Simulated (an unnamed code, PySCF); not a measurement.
What r²SCAN cost for C4H4F4O

C4H4F4O (SMILES FCC1OC1C(F)(F)F) has 13 atoms, and is taken here as neutral and with spin multiplicity 1. An NMR calculation at the PBE0/pcSseg-1 level (173 basis functions) finished in PySCF.

Neighbour distances: C–F 1.33 to 1.37 Å, C–O 1.39 Å, C–C 1.47 to 1.52 Å, C–H 1.09 to 1.10 Å. Single points, computed with the unnamed code. Each run used 4 threads of an Arm Neoverse V1.

Method     Basis                     Energy (hartree)  Wall time  Notes
r²SCAN-D4  def2-SVP (146 functions)  −628.61292        2.0 s      no search from other starts
HF         STO-3G (49 functions)     −617.90951        0.22 s

No ratio is drawn from the two times, since the runs differ in settings.

Neighbour distances: C–F 1.33 to 1.37 Å, C–O 1.39 Å, C–C 1.47 to 1.52 Å, C–H 1.09 to 1.10 Å. NMR calculation, run with PySCF 2.14.0 (with in-house routines). Settings: pcSseg-1 (173 functions); density fitting. Result: mean C shielding 106.6 ppm, mean H shielding 27.63 ppm, HOMO–LUMO gap 10.16 eV.

The r²SCAN-D4/def2-SVP run was launched with:
    dft run input.yaml --threads 4 --pin off --max-ram 7830MiB --events-out events.jsonl --progress --plain --runs-dir runs

Each time is the wall time of a single run on a shared host, where other jobs can slow it. The times of the unnamed code are those of a development build of December 2026. Unless noted, its times include a search for a lower state from other starts. The results hold for the settings shown, and need not be converged.
